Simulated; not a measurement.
# What LDA and CCSD(T) cost for CH8N3Nb

CH8N3Nb (SMILES [CH3][Nb](=[NH])([NH2])[NH2]) has 13 atoms, and is taken here as neutral and with spin multiplicity 1. A run at the CCSD(T)/def2-TZVPP level (292 basis functions) needed 21 min, on 4 threads of an Arm Neoverse V1.

Neighbour distances: Nb–N 1.75 to 1.98 Å, Nb–C 2.18 Å, N–H 1.01 Å, C–H 1.09 to 1.10 Å. Single points, computed with an electronic-structure code. Settings: core potential. Hardware for each run: 4 threads of an Arm Neoverse V1.

| Method | Basis | Energy (hartree) | Correlation energy (hartree) | HOMO–LUMO gap (eV) | Dipole (D) | Wall time | Notes |
| --- | --- | --- | --- | --- | --- | --- | --- |
| LDA | def2-TZVPP (292 functions) | −262.50133 | – | 4.32 | – | 1.8 s |  |
| revPBE-D4 | def2-TZVPP (292 functions) | −264.37434 | – | 4.35 | – | 2.7 s |  |
| B97M-V | def2-TZVPP (292 functions) | −264.33328 | – | 4.88 | – | 14 s |  |
| r²SCAN-D4 | def2-TZVPP (292 functions) | −264.27317 | – | 4.77 | 2.05 | 7.0 s | also forces |
| HSE06-D4 | def2-TZVPP (292 functions) | −264.08746 | – | 5.75 | – | 4.4 s |  |
| PBE0-D4 | def2-TZVPP (292 functions) | −264.10000 | – | 6.54 | – | 4.0 s |  |
| r²SCAN0-D4 | def2-TZVPP (292 functions) | −264.18672 | – | 6.83 | – | 6.5 s |  |
| B2PLYP | def2-TZVPP (292 functions) | −264.10188 | – | – | – | 8.5 s | 4 frozen orbitals |
| MP2 | def2-TZVPD (260 functions) | −263.64286 | −1.24705 | – | – | 6.5 s | 4 frozen orbitals |
| RPA@PBE | def2-TZVPP (292 functions) | −264.33528 | −2.00436 | – | – | 11 s | 4 frozen orbitals |
| CCSD(T) | def2-TZVPP (292 functions) | −263.78254 | −1.37835 | – | – | 21 min | 4 frozen orbitals |

With matching settings and hardware, B2PLYP/def2-TZVPP took about 4.8 times as long as LDA/def2-TZVPP, RPA@PBE/def2-TZVPP about 6.2 times and CCSD(T)/def2-TZVPP about 690 times. No ratio to LDA/def2-TZVPP is drawn for r²SCAN-D4/def2-TZVPP or MP2/def2-TZVPD, since the runs differ in settings.

The CCSD(T)/def2-TZVPP run was launched with `dft run in.yaml --threads 4 --pin off --events-out ev --progress --plain --max-ram 11315MiB`.

Times are wall-clock times, each measured once on a shared host, where other jobs can slow it. The times of the program are those of a development build of December 2026. Unless noted, its times include a search for a lower state from other starts. The results hold for the settings shown, and need not be converged.
